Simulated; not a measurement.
# The cost of calculations on ZnCl4

ZnCl4 has 5 atoms, and is taken here as neutral and with spin multiplicity 1. A run at the CCSD(T)/def2-TZVPP level (232 basis functions) needed 84 s, on 4 threads of an Intel Xeon Platinum 8375C (Ice Lake), building on an earlier run. Every run below took under five minutes.

Neighbour distances: Zn–Cl 2.11 to 2.55 Å, Cl–Cl 2.13 Å. Single points, computed with an electronic-structure code. Settings: no search from other starts; started from an earlier run. Each one ran with 4 threads of an Intel Xeon Platinum 8375C (Ice Lake).

| Method | Basis | Energy (hartree) | Correlation energy (hartree) | HOMO–LUMO gap (eV) | Dipole (D) | Wall time | Notes |
| --- | --- | --- | --- | --- | --- | --- | --- |
| LDA | def2-TZVP (196 functions) | −3611.50308 | – | 2.44 | – | 0.90 s |  |
| PBE-D4 | def2-TZVP (196 functions) | −3619.32330 | – | 2.49 | 0.76 | 1.6 s | also forces |
| B97M-V | def2-TZVP (196 functions) | −3619.49042 | – | 2.95 | – | 4.3 s |  |
| r²SCAN-D4 | def2-TZVP (196 functions) | −3620.19708 | – | 2.79 | – | 2.9 s |  |
| BHLYP-D4 | def2-TZVP (196 functions) | −3620.28742 | – | 6.91 | – | 3.0 s |  |
| PBE0-D4 | def2-TZVP (196 functions) | −3619.47810 | – | 4.66 | – | 3.6 s |  |
| MP2 | def2-TZVP (196 functions) | −3617.08382 | −1.16639 | – | – | 2.7 s | 29 frozen orbitals |
| CCSD(T) | def2-TZVPP (232 functions) | −3617.24592 | −1.32783 | – | – | 84 s | 29 frozen orbitals |

No ratio to PBE-D4/def2-TZVP is drawn for the higher levels, since the runs differ in settings.

The CCSD(T)/def2-TZVPP run was launched with `dft run in.yaml --threads 4 --pin off --events-out ev --progress --plain --max-ram 4787MiB`.

Each time is the wall time of a single run on a host shared with other jobs, which makes it rough. The times of the program are those of a development build of December 2026. Results belong to these settings; their convergence is not shown here.
